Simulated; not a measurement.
# BSiNH5 at 6 levels of theory: results, times and hardware

BSiNH5 (SMILES N[B][SiH3]) has 8 atoms, and is taken here as neutral and with spin multiplicity 2. A run at the CCSD(T)/def2-TZVPP level (174 basis functions) took 66 s, on 2 threads of an Intel Xeon Platinum 8259CL (Cascade Lake). Every run below took under five minutes.

Neighbour distances: B–Si 1.99 Å, B–N 1.37 Å, Si–H 1.49 to 1.50 Å, N–H 1.01 Å. Single points, computed with an electronic-structure code. Settings: def2-TZVPP (174 functions); unrestricted. Hardware for each run: 2 threads of an Intel Xeon Platinum 8259CL (Cascade Lake).

| Method | Energy (hartree) | Correlation energy (hartree) | Wall time | Notes |
| --- | --- | --- | --- | --- |
| PBE-D4 | −371.83845 | – | 2.4 s |  |
| r²SCAN-D4 | −372.02686 | – | 4.5 s |  |
| B3LYP-D4 | −372.14076 | – | 4.0 s |  |
| PBE0-D4 | −371.87921 | – | 4.0 s |  |
| ωB97M-V | −372.02926 | – | 11 s |  |
| CCSD(T) | −371.47094 | −0.47578 | 66 s | 7 frozen orbitals |

No ratio to PBE-D4 is drawn for the higher levels, because of different settings or searches for a lower state.

The CCSD(T) run was launched with `dft run in.yaml --threads 2 --pin off --events-out ev --progress --plain --max-ram 4352MiB`.

Times are wall-clock times, each measured once on a host shared with other jobs, which makes it rough. The times of the program are those of a development build of December 2026. Unless noted, its times include a search for a lower state from other starts. Results belong to these settings; their convergence is not shown here.
